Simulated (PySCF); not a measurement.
# The cost of calculations on C9H15FSi

C9H15FSi (SMILES C[Si](C)(C)C1=CC=C(CF)C1) has 26 atoms, and is taken here as neutral and with spin multiplicity 1. An NMR calculation at the PBE0/6-31G* level (188 basis functions) took 45 s in PySCF, on 1 thread of an Arm Neoverse V2. Every run below took under a minute.

Neighbour distances: Si–C 1.88 to 1.91 Å, C–F 1.37 Å, C–C 1.34 to 1.50 Å, C–H 1.07 to 1.10 Å. NMR calculations, run with PySCF 2.14.0 (with in-house routines). Settings: 6-31G* (188 functions); density fitting. Each run used 1 thread of an Arm Neoverse V2.
- PBE0: 45 s; mean C shielding 122.0 ppm, mean H shielding 30.34 ppm, HOMO–LUMO gap 5.51 eV
- WP04: 44 s; mean C shielding 113.2 ppm, mean H shielding 30.71 ppm, HOMO–LUMO gap 4.52 eV

Times are wall-clock times, each measured once on a host shared with other jobs, which makes it rough. Results belong to these settings; their convergence is not shown here.
